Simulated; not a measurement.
# C2H7P at 4 levels of theory: results, times and hardware

C2H7P (SMILES C[CH][PH3+]) has 10 atoms, and is taken here with a charge of +1 and with spin multiplicity 2. A run at the CCSD(T)/def2-SVP level (81 basis functions) needed 6.3 s, on 2 threads of an Arm Neoverse V1.

Neighbour distances: C–P 1.76 Å, C–C 1.48 Å, P–H 1.41 to 1.42 Å, C–H 1.10 to 1.11 Å. Single points, computed with an electronic-structure code. Settings: unrestricted. Each one ran with 2 threads of an Arm Neoverse V1.
- PBE0 (def2-TZVPD, 180 functions; also forces): 5.7 s; energy −421.25349 hartree
- MP2 (def2-TZVPP, 202 functions; 7 frozen orbitals): 3.6 s; energy −420.77197 hartree, correlation energy −0.46805 hartree
- CCSD(T) (def2-SVP, 81 functions; 7 frozen orbitals): 6.3 s; energy −420.53756 hartree, correlation energy −0.44524 hartree

No ratio to PBE0/def2-TZVPD is drawn for MP2/def2-TZVPP or CCSD(T)/def2-SVP, since the runs differ in settings.

Another geometry was used too. Neighbour distances: C–P 1.75 Å, C–C 1.47 Å, P–H 1.37 to 1.38 Å, C–H 1.08 to 1.10 Å. Single point, computed with an electronic-structure code. Settings: def2-SVP (81 functions); unrestricted; no search from other starts. r²SCAN-D4 took 2.1 s on 2 threads of an Arm Neoverse V1. Result: energy −421.19763 hartree.

The CCSD(T)/def2-SVP run was launched with `dft run input.yaml --threads 2 --pin off --max-ram 4350MiB --events-out events.jsonl --progress --plain --runs-dir runs`.

Each time is the wall time of a single run on a host shared with other jobs, which makes it rough. The times of the program are those of a development build of December 2026. Unless noted, its times include a search for a lower state from other starts. The results hold for the settings shown, and need not be converged.
